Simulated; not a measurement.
Timings for C4H11BO2S: PBE, CCSD(T) and more

C4H11BO2S has 19 atoms, and is taken here as neutral and with spin multiplicity 1. A run at the CCSD(T)/def2-TZVPP level needed 15 s, on one NVIDIA H100 GPU and 4 threads of an AMD EPYC 7R13 (Zen 3). Every run below took under a minute.

Neighbour distances include: B–S 1.83 Å, C–O 1.41 to 1.42 Å, B–O 1.35 to 1.36 Å, C–C 1.51 Å. Single points, run with an electronic-structure code. Settings: def2-TZVPP. Hardware for each run: one NVIDIA H100 GPU and 4 threads of an AMD EPYC 7R13 (Zen 3).

Method     Energy (hartree)  Dipole (D)  Wall time  Notes
PBE-D4     −732.22514        1.50        2.1 s      also forces
r²SCAN-D4  −732.59693        1.54        2.6 s      also forces
B3LYP-D4   −732.86492        1.52        2.2 s      also forces
PBE0-D4    −732.29122        1.51        2.0 s      also forces
ωB97M-V    −732.64226        1.53        3.0 s      also forces
PBE-QIDH   −732.14962        –           2.5 s
MP2        −731.53490        –           2.0 s
CCSD(T)    −731.66478        –           15 s

No ratio to PBE-D4 is drawn for the higher levels, because of different settings or a GPU on a shared host.

Times are wall-clock times, each measured once on a host shared with other jobs, which makes it rough. Other jobs may have used the GPU too. The program was a development build of December 2026, and later builds may differ in speed. Unless noted, its times include a search for a lower state from other starts. Results belong to these settings; their convergence is not shown here.
